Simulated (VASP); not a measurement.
# What PBE and r²SCAN cost for ScAl7H24

The system is a supercell of composition ScAl7H24. A run at the r²SCAN level (32 atoms, 3×3×3 k mesh) needed 4.0 min in VASP, with 1 MPI rank on an Intel Xeon Platinum 8488C (Sapphire Rapids). Every run below took under five minutes.

Cell: 32 atoms, edges of 6.448 Å, angles of 86.8°, 8.34 Å³ per atom. Single points with forces and stress, computed with VASP 6.6.1. Settings: a 3×3×3 k mesh; no spin polarisation. Each one ran with 1 MPI rank on an Intel Xeon Platinum 8488C (Sapphire Rapids).

| Method | Basis | Gap (eV) | Pressure (GPa) | Largest force (eV/Å) | Wall time | Notes |
| --- | --- | --- | --- | --- | --- | --- |
| PBE | PAW (Al, H, Sc_sv), 400 eV | 2.57 | 1.9 | 0.021 | 63 s | also fields on a grid |
| r²SCAN | PAW (Al, H, Sc_sv), 440 eV | 3.08 | 0.2 | 0.117 | 4.0 min | also field gradients |

No ratio is drawn from the two times, since the runs differ in settings. The time of r²SCAN includes a first step with PBE, which took 60 s.

Each step of the r²SCAN run was launched with `mpirun -np 1 vasp_std > vasp.out`.

Each time is the wall time of a single run on a host shared with other jobs, which makes it rough. Gaps lie between the cell's highest filled and lowest empty level on the k mesh. The results hold for the settings shown, and need not be converged.
